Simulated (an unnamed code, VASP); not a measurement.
# CeRhSi2: results and run times by method

The system is a crystal of composition CeRhSi2. A relaxation of the atoms at the r²SCAN level (8 atoms, 4×4×4 k mesh) took 2.3 min in the unnamed code, on 2 threads of an Arm Neoverse V1, building on an earlier run.

Starting cell: 8 atoms, space group Cmcm, edges of 4.317, 8.687 and 4.266 Å, angles of 90°, 90° and 75.6°, 19.37 Å³ per atom. Relaxation of the atoms, run with the unnamed code. Further output: DOS, Bader charges, populations and fields on a grid. Settings: plane waves to 500 eV with PAW; a 4×4×4 k mesh; no spin polarisation; started from an earlier run. r²SCAN took 2.3 min on 2 threads of an Arm Neoverse V1. Result: no gap.

Another cell: 8 atoms, space group Cmcm, edges of 8.566, 8.566 and 4.103 Å, angles of 90°, 90° and 152°, 17.67 Å³ per atom. Single point with forces, stress, populations and fields on a grid, run with VASP 6.6.1. Settings: plane waves to 500 eV with PAW (Ce, Rh_pv, Si); a 7×7×7 k mesh; spin-polarised; PBEsol. Result: no gap, pressure 1.1 GPa, largest force 0.065 eV/Å.

The r²SCAN run was launched with `dft run input.yaml --threads 2 --pin off --max-ram 2560MiB --backend cpu --events-out ev --progress --plain --runs-dir out`.

Each time is the wall time of a single run on a shared host, where other jobs can slow it. The times of the unnamed code are those of a development build of December 2026. Some runs may not have reached the lowest state. The results hold for the settings shown, and need not be converged.
